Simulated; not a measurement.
How long does CCSD(T) take for C5H7NSSi?

C5H7NSSi (SMILES C=C[SiH2]c1nccs1) has 15 atoms, and is taken here as neutral and with spin multiplicity 1. A run at the CCSD(T)/def2-SVP level (155 basis functions) needed 39 s, on 4 threads of an Arm Neoverse V1. Every run below took under a minute.

Neighbour distances include: C–S 1.71 to 1.74 Å, Si–C 1.86 to 1.88 Å, C–N 1.31 to 1.36 Å, C–C 1.34 to 1.37 Å. Single points, computed with an electronic-structure code. Each one ran with 4 threads of an Arm Neoverse V1.

Method   Basis                       Energy (hartree)  Correlation energy (hartree)  Wall time  Notes
MP2      def2-TZVPP (368 functions)  −935.69754        −1.28866                      13 s       16 frozen orbitals
CCSD(T)  def2-SVP (155 functions)    −935.03932        −1.15291                      39 s       16 frozen orbitals

No ratio is drawn from the two times, since the runs differ in settings.

Another geometry was used too. Neighbour distances include: C–S 1.72 to 1.76 Å, Si–C 1.88 Å, C–N 1.29 to 1.35 Å, C–C 1.32 to 1.36 Å. Single point, computed with an electronic-structure code. Settings: def2-SVP (155 functions); no search from other starts. r²SCAN-D4 took 2.5 s on 4 threads of an Arm Neoverse V1. Result: energy −936.55031 hartree.

The CCSD(T)/def2-SVP run was launched with:
    dft run input.yaml --threads 4 --pin off --max-ram 7830MiB --events-out events.jsonl --progress --plain --runs-dir runs

Times are wall-clock times, each measured once on a shared host, where other jobs can slow it. The program was a development build of December 2026, and later builds may differ in speed. Unless noted, its times include a search for a lower state from other starts. The results hold for the settings shown, and need not be converged.
